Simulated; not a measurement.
# Si2H2: results and run times by method

Si2H2 has 4 atoms, and is taken here as neutral and with spin multiplicity 3, which need not be its ground state. A run at the RPA@PBE/cc-pVTZ level (96 basis functions) finished in 13 s, on one NVIDIA H100 GPU and 2 threads of an AMD EPYC 7R13 (Zen 3).

Neighbour distances: Si–Si 2.10 Å, Si–H 1.49 to 1.72 Å. Single points, computed with an electronic-structure code.

| Method | Basis | Energy (hartree) | Correlation energy (hartree) | Wall time | Hardware | Notes |
| --- | --- | --- | --- | --- | --- | --- |
| PBE | cc-pVTZ (96 functions) | −579.73059 | – | 9.0 s | 1 × NVIDIA H100 + 2 threads, AMD EPYC 7R13 (Zen 3) | unrestricted |
| r²SCAN | cc-pVTZ (96 functions) | −579.97241 | – | 8.0 s | 1 × NVIDIA H100 + 2 threads, AMD EPYC 7R13 (Zen 3) | unrestricted |
| HF | cc-pVTZ (96 functions) | −578.87694 | – | 8.5 s | 1 thread, AMD EPYC 7R13 (Zen 3) | unrestricted |
| B3LYP | cc-pVTZ (96 functions) | −580.06439 | – | 12 s | 1 × NVIDIA H100 + 2 threads, AMD EPYC 7R13 (Zen 3) | unrestricted |
| HSE06 | cc-pVTZ (96 functions) | −579.76838 | – | 7.0 s | 1 × NVIDIA H100 + 2 threads, AMD EPYC 7R13 (Zen 3) | unrestricted |
| ωB97M-V | cc-pVTZ (96 functions) | −579.97297 | – | 12 s | 1 × NVIDIA H100 + 2 threads, AMD EPYC 7R13 (Zen 3) | unrestricted |
| B2PLYP | cc-pVTZ (96 functions) | −579.77527 | – | 9.5 s | 1 × NVIDIA H100 + 2 threads, AMD EPYC 7R13 (Zen 3) | 10 frozen orbitals; unrestricted |
| RPA@PBE | cc-pVTZ (96 functions) | −579.26293 | −0.41687 | 13 s | 1 × NVIDIA H100 + 2 threads, AMD EPYC 7R13 (Zen 3) | 10 frozen orbitals; unrestricted |
| CCSD(T) | 6-31G (30 functions) | −578.86019 | −0.10561 | 1.8 s | 1 thread, AMD EPYC 7R13 (Zen 3) | 10 frozen orbitals; unrestricted; also forces |
| CCSDT(Q) | 6-31G (30 functions) | −578.86178 | −0.10720 | 4.7 s | 1 thread, AMD EPYC 7R13 (Zen 3) | 10 frozen orbitals; unrestricted |
| CCSDTQ | 6-31G (30 functions) | −578.86185 | −0.10726 | 53 s | 1 × NVIDIA H100 + 2 threads, AMD EPYC 7R13 (Zen 3) | 10 frozen orbitals; unrestricted |
| full CI | 6-31G (30 functions) | −578.86185 | – | 27 s | 1 × NVIDIA H100 + 2 threads, AMD EPYC 7R13 (Zen 3) | 10 frozen orbitals; restricted open-shell |

No ratio to PBE/cc-pVTZ is drawn for the higher levels, because of different hardware or settings or searches for a lower state. CCSDTQ/6-31G lies 1.66 millihartree below CCSD(T)/6-31G. A busy host probably lengthened several of these runs.

The RPA@PBE/cc-pVTZ run was launched with `dft run in.yaml --threads 2 --pin off --events-out ev --progress --plain --max-ram 24576MiB --backend cuda --devices 0, --max-vram 18GiB`.

Times are wall-clock times, each measured once on a host shared with other jobs, which makes it rough. Other jobs may have used the GPU too. The program was a development build of December 2026, and later builds may differ in speed. Unless noted, its times include a search for a lower state from other starts. The results hold for the settings shown, and need not be converged.
